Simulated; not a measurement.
# How long does PBE0 take for C30H22?

C30H22 has 52 atoms, and is taken here with a charge of −1 and with spin multiplicity 2. A run at the PBE0-D4/def2-TZVP level (1062 basis functions) needed 26 s, on one NVIDIA H100 GPU and 2 threads of an AMD EPYC 7R13 (Zen 3). Every run below took under five minutes.

Neighbour distances: C–C 1.39 to 1.48 Å, C–H 1.09 Å. Single points, computed with an electronic-structure code. Settings: density fitting. Hardware for each run: one NVIDIA H100 GPU and 2 threads of an AMD EPYC 7R13 (Zen 3).
- PBE-D4 (def2-TZVP, 1062 functions; unrestricted; no search from other starts; started from an earlier run): 15 s; energy −1155.48626 hartree
- PBE0-D4 (def2-TZVP, 1062 functions; unrestricted; no search from other starts): 26 s; energy −1155.57411 hartree
- revPBE0-D3(BJ) (pcseg-2, 1208 functions; restricted open-shell): 72 s; energy −1156.52590 hartree

No ratio to PBE-D4/def2-TZVP is drawn for PBE0-D4/def2-TZVP or revPBE0-D3(BJ)/pcseg-2, since the runs differ in settings. The highest filled level lies above zero in at least one run, where the extra charge is then held only by the finite basis.

The PBE0-D4/def2-TZVP run was launched with `dft run in.yaml --threads 2 --pin off --events-out ev --progress --plain --max-ram 32768MiB --backend cuda --devices 0, --max-vram 18GiB`.

Times are wall-clock times, each measured once on a shared host, where other jobs can slow it. Other jobs may have used the GPU too. The program was a development build of December 2026, and later builds may differ in speed. Unless noted, its times include a search for a lower state from other starts. Results belong to these settings; their convergence is not shown here.
